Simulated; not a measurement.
Li3F2 at 10 levels of theory: results, times and hardware

Li3F2 has 5 atoms, and is taken here with a charge of +1 and with spin multiplicity 5, which need not be its ground state. A run at the CCSD(T)/def2-TZVPP level (119 basis functions) took 38 s, on 4 threads of an Arm Neoverse V2, building on an earlier run.

Neighbour distances: Li–F 2.04 Å. No bond of normal length joins Li, LiF, Li and F, which come within 1.78 Å. Single points, run with an electronic-structure code. Settings: unrestricted; no search from other starts. Hardware for each run: 4 threads of an Arm Neoverse V2.

Method     Basis                       Energy (hartree)  Correlation energy (hartree)  Wall time  Notes
PBE-D4     def2-TZVP (104 functions)   −221.63400        –                             1.6 s      started from an earlier run
revPBE-D4  def2-TZVP (104 functions)   −221.83125        –                             1.6 s      started from an earlier run
r²SCAN-D4  def2-TZVP (104 functions)   −221.78520        –                             4.7 s      started from an earlier run
HF         6-31G (45 functions)        −220.86798        –                             0.20 s
BHLYP-D4   def2-TZVP (104 functions)   −221.80412        –                             2.0 s      started from an earlier run
HSE06-D4   def2-TZVP (104 functions)   −221.61578        –                             2.0 s      started from an earlier run
ωB97X-V    def2-TZVP (104 functions)   −221.77686        –                             11 s       started from an earlier run
MP2        def2-TZVP (104 functions)   −221.46459        −0.50068                      0.60 s     2 frozen orbitals; started from an earlier run
RPA@PBE    def2-TZVP (104 functions)   −221.86256        −1.04538                      1.7 s      2 frozen orbitals; started from an earlier run
CCSD(T)    def2-TZVPP (119 functions)  −221.52147        −0.55459                      38 s       2 frozen orbitals; started from an earlier run

No ratio to PBE-D4/def2-TZVP is drawn for the higher levels, because of different settings or a start from an earlier run.

The CCSD(T)/def2-TZVPP run was launched with:
    dft run in.yaml --threads 4 --pin off --events-out ev --progress --plain --max-ram 3916MiB

Each time is the wall time of a single run on a host shared with other jobs, which makes it rough. The times of the program are those of a development build of December 2026. The results hold for the settings shown, and need not be converged.
